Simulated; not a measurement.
HfHSClF2 at 8 levels of theory: results, times and hardware

HfHSClF2 has 6 atoms, and is taken here with a charge of +1 and with spin multiplicity 2. A run at the CCSD(T)/def2-TZVPP level (216 basis functions) finished in 6.0 s, on one NVIDIA H100 GPU and 2 threads of an AMD EPYC 7R13 (Zen 3).

Neighbour distances: Hf–Cl 2.34 Å, Hf–S 2.43 Å, Hf–F 1.89 Å, S–H 1.35 Å. Single points, run with an electronic-structure code. Settings: unrestricted; core potential.

Method     Basis                       Energy (hartree)  Correlation energy (hartree)  Wall time  Hardware                                            Notes
PBE-D4     def2-TZVPP (216 functions)  −1106.24085       –                             15 s       2 threads, AMD EPYC 7R13 (Zen 3)
r²SCAN-D4  def2-TZVPP (216 functions)  −1106.64694       –                             24 s       2 threads, AMD EPYC 7R13 (Zen 3)
B3LYP-D4   def2-TZVPP (216 functions)  −1106.80952       –                             16 s       2 threads, AMD EPYC 7R13 (Zen 3)
PBE0-D4    def2-TZVPP (216 functions)  −1106.26103       –                             15 s       2 threads, AMD EPYC 7R13 (Zen 3)
ωB97M-V    def2-TZVPP (216 functions)  −1106.57867       –                             30 s       2 threads, AMD EPYC 7R13 (Zen 3)
B2PLYP     def2-TZVPP (216 functions)  −1106.29155       –                             19 s       2 threads, AMD EPYC 7R13 (Zen 3)                    12 frozen orbitals
MP2        def2-QZVPP (365 functions)  −1105.36772       −1.27212                      4.6 s      1 × NVIDIA H100 + 2 threads, AMD EPYC 7R13 (Zen 3)  12 frozen orbitals
CCSD(T)    def2-TZVPP (216 functions)  −1105.27859       −1.21794                      6.0 s      1 × NVIDIA H100 + 2 threads, AMD EPYC 7R13 (Zen 3)  12 frozen orbitals

No ratio to PBE-D4/def2-TZVPP is drawn for the higher levels, because of different hardware or settings or searches for a lower state.

The CCSD(T)/def2-TZVPP run was launched with:
    dft run in.yaml --threads 2 --pin off --events-out ev --progress --plain --max-ram 22528MiB --backend cuda --devices 0, --max-vram 18GiB

Each time is the wall time of a single run on a host shared with other jobs, which makes it rough. Other jobs may have used the GPU too. The times of the program are those of a development build of December 2026. Unless noted, its times include a search for a lower state from other starts. The results hold for the settings shown, and need not be converged.
